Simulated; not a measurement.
Timings for AlGe2H5: HF and r²SCAN

AlGe2H5 (SMILES [AlH2][Ge][GeH3]) has 8 atoms, and is taken here as neutral and with spin multiplicity 1. A run at the r²SCAN-D4/def2-SVP level (107 basis functions) needed 1.0 s, on 2 threads of an Intel Xeon 6975P-C (Granite Rapids). Every run below took under ten seconds.

Neighbour distances: Ge–Ge 2.48 Å, Al–Ge 2.51 Å, Ge–H 1.52 Å, Al–H 1.57 Å. Single points, run with an electronic-structure code. Each run used 2 threads of an Intel Xeon 6975P-C (Granite Rapids).

Method     Basis                     Energy (hartree)  HOMO–LUMO gap (eV)  Wall time  Notes
r²SCAN-D4  def2-SVP (107 functions)  −4398.73719       1.32                1.0 s      no search from other starts
HF         STO-3G (50 functions)     −4345.36934       –                   0.22 s

No cost ratio is given, since the runs differ in settings.

The r²SCAN-D4/def2-SVP run was launched with:
    dft run input.yaml --threads 2 --pin off --max-ram 4350MiB --events-out events.jsonl --progress --plain --runs-dir runs

Each time is the wall time of a single run on a host shared with other jobs, which makes it rough. The times of the program are those of a development build of December 2026. Unless noted, its times include a search for a lower state from other starts. The results hold for the settings shown, and need not be converged.
